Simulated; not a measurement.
Li2CO3 at 2 levels of theory: results, times and hardware

The system is a crystal of composition Li2CO3. A relaxation of cell and atoms at the r²SCAN+rVV10 level (6 atoms, 12×12×4 k mesh) finished in 47 s, on 2 threads of an Intel Xeon Platinum 8259CL (Cascade Lake). Every run below took under a minute.

Starting cell: 6 atoms, space group P-3m1, edges of 2.567, 2.567 and 7.627 Å, angles of 90°, 90° and 120°, 7.26 Å³ per atom. Relaxation of cell and atoms, run with an electronic-structure code. Settings: plane waves to 500 eV with PAW; a 12×12×4 k mesh; no spin polarisation. r²SCAN+rVV10 took 47 s on 2 threads of an Intel Xeon Platinum 8259CL (Cascade Lake). Result: relaxed volume 7.19 Å³/atom, no gap.

Starting cell: 6 atoms, space group P-3m1, edges of 2.989, 2.989 and 7.394 Å, angles of 90°, 90° and 120°, 9.54 Å³ per atom. Relaxation of cell and atoms, computed with an electronic-structure code. Settings: plane waves to 420 eV with PAW; a 9×9×4 k mesh; no spin polarisation. PBEsol took 20 s on 2 threads of an Intel Xeon Platinum 8259CL (Cascade Lake). Result: relaxed volume 7.26 Å³/atom, no gap.

The r²SCAN+rVV10 run was launched with:
    dft run input.yaml --threads 2 --pin off --max-ram 2211MiB --backend cpu --events-out ev --progress --plain --runs-dir out

Times are wall-clock times, each measured once on a shared host, where other jobs can slow it. The program was a development build of December 2026, and later builds may differ in speed. Results belong to these settings; their convergence is not shown here.
